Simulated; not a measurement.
# C4H3BrN2O: results and run times by method

C4H3BrN2O (SMILES O=Cn1ccnc1Br) has 11 atoms, and is taken here as neutral and with spin multiplicity 1. A run at the r²SCAN-D4/def2-SVP level (145 basis functions) needed 3.6 s, on 2 threads of an Arm Neoverse V2. Every run below took under ten seconds.

Neighbour distances include: C–Br 1.85 Å, C–O 1.19 Å, C–N 1.29 to 1.39 Å, C–C 1.36 Å. Single points, computed with an electronic-structure code. Each run used 2 threads of an Arm Neoverse V2.
- r²SCAN-D4 (def2-SVP, 145 functions; no search from other starts): 3.6 s; energy −2912.34380 hartree, HOMO–LUMO gap 3.77 eV
- HF (STO-3G, 56 functions): 0.36 s; energy −2877.30877 hartree

No cost ratio is given, since the runs differ in settings.

The r²SCAN-D4/def2-SVP run was launched with `dft run input.yaml --threads 2 --pin off --max-ram 5220MiB --events-out events.jsonl --progress --plain --runs-dir runs`.

Each time is the wall time of a single run on a host shared with other jobs, which makes it rough. The program was a development build of December 2026, and later builds may differ in speed. Unless noted, its times include a search for a lower state from other starts. The results hold for the settings shown, and need not be converged.
